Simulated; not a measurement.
# How long does B2GP-PLYP take for C4H9FO?

C4H9FO has 15 atoms, and is taken here with a charge of −1 and with spin multiplicity 2. A run at the B2GP-PLYP/def2-TZVPD level (309 basis functions) needed 2.5 min, on 8 threads of an Arm Neoverse V2. Every run below took under five minutes.

Neighbour distances: C–F 1.39 Å, C–O 1.40 Å, C–C 1.51 Å, C–H 1.09 to 1.10 Å. Single points with forces, run with an electronic-structure code. Settings: def2-TZVPD (309 functions). Each one ran with 8 threads of an Arm Neoverse V2.

| Method | Energy (hartree) | Wall time | Notes |
| --- | --- | --- | --- |
| B97 | −332.86439 | 19 s | restricted open-shell; no search from other starts |
| B2GP-PLYP | −332.65766 | 2.5 min | 6 frozen orbitals; unrestricted |

No cost ratio is given, since the runs differ in settings.

The B2GP-PLYP run was launched with `dft run in.yaml --threads 8 --pin off --events-out ev --progress --plain --max-ram 18278MiB`.

Each time is the wall time of a single run on a host shared with other jobs, which makes it rough. The times of the program are those of a development build of December 2026. Unless noted, its times include a search for a lower state from other starts. Results belong to these settings; their convergence is not shown here.
